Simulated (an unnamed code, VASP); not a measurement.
# K2MgH4 at 2 levels of theory: results, times and hardware

The system is a crystal of composition K2MgH4. A relaxation of cell and atoms at the r²SCAN+rVV10 level (7 atoms, 6×6×6 k mesh) finished in 61 s in the unnamed code, on 4 threads of an Arm Neoverse V2.

Starting cell: 7 atoms, space group R-3m, edges of 10.764 Å, angles of 22.1°, 22.03 Å³ per atom. Relaxation of cell and atoms, computed with the unnamed code. Settings: plane waves to 500 eV with PAW; a 6×6×6 k mesh; no spin polarisation. r²SCAN+rVV10 took 61 s on 4 threads of an Arm Neoverse V2. Result: relaxed volume 22.05 Å³/atom, gap 0.07 eV.

The cell is the same as at the start above. Single point with forces and stress, run with VASP 6.6.1. Settings: plane waves to 600 eV with PAW (H, K_sv, Mg); an 8×8×8 k mesh; no spin polarisation; PBEsol, with 1 MPI rank on an Intel Xeon. Result: gap 0.21 eV, pressure 0.0 GPa, largest force 0.011 eV/Å.

The r²SCAN+rVV10 run was launched with `dft run input.yaml --threads 4 --pin off --max-ram 4608MiB --backend cpu --events-out ev --progress --plain --runs-dir out`.

Times are wall-clock times, each measured once on a shared host, where other jobs can slow it. The times of the unnamed code are those of a development build of December 2026. Gaps are read on the k mesh, which can miss the band edges. The results hold for the settings shown, and need not be converged.
